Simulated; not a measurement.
What PBE and PBE0 cost for Li10

Li10 has 10 atoms, and is taken here with a charge of −1 and with spin multiplicity 2. A run at the PBE0/def2-TZVPD level (170 basis functions) finished in 9.0 s, on 4 threads of an AMD EPYC 9B14, building on an earlier run. Every run below took under a minute.

Neighbour distances: Li–Li 2.79 to 3.12 Å. Single points, computed with an electronic-structure code. Settings: def2-TZVPD (170 functions); unrestricted; no search from other starts; started from an earlier run. Hardware for each run: 4 threads of an AMD EPYC 9B14.

Method  Energy (hartree)  Wall time
PBE     −75.00868         7.0 s
r²SCAN  −75.17185         16 s
PBE0    −75.04449         9.0 s

No ratio to PBE is drawn for r²SCAN or PBE0, because of a start from an earlier run. The highest filled level lies above zero in at least one run, where the extra charge is then held only by the finite basis. ⟨S²⟩ of the unrestricted determinant reaches 1.26, against 0.75 for a pure spin state.

The PBE0 run was launched with:
    dft run in.yaml --threads 4 --pin off --events-out ev --progress --plain --max-ram 3916MiB

Each time is the wall time of a single run on a host shared with other jobs, which makes it rough. The program was a development build of December 2026, and later builds may differ in speed. Results belong to these settings; their convergence is not shown here.
